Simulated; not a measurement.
# Timings for Ga48N48O: r²SCAN and HSE06

The system is a supercell of composition Ga48N48O. A run at the HSE06 level (97 atoms, 1×1×1 shifted k mesh) finished in 27 s, on one NVIDIA H100 GPU and 4 threads of an AMD EPYC 7R13 (Zen 3). Every run below took under a minute.

Cell: 97 atoms, edges of 11.150, 11.150 and 10.487 Å, angles of 90°, 90° and 120°, 11.64 Å³ per atom. Single points with forces, run with an electronic-structure code. Settings: a 1×1×1 shifted k mesh; no spin polarisation. Each run used one NVIDIA H100 GPU and 4 threads of an AMD EPYC 7R13 (Zen 3).

| Method | Basis | Gap (eV) | Largest force (eV/Å) | Wall time |
| --- | --- | --- | --- | --- |
| r²SCAN | PAW (an earlier set), 500 eV | 2.60 | 0.214 | 3.3 s |
| HSE06 | PAW (an earlier set), 420 eV | 3.34 | 0.424 | 27 s |

No ratio is drawn from the two times, since the runs differ in settings.

Times are wall-clock times, each measured once on a shared host, where other jobs can slow it. Other jobs may have used the GPU too. The times of the program are those of a development build of December 2026. Gaps lie between the cell's highest filled and lowest empty level on the k mesh. Results belong to these settings; their convergence is not shown here.
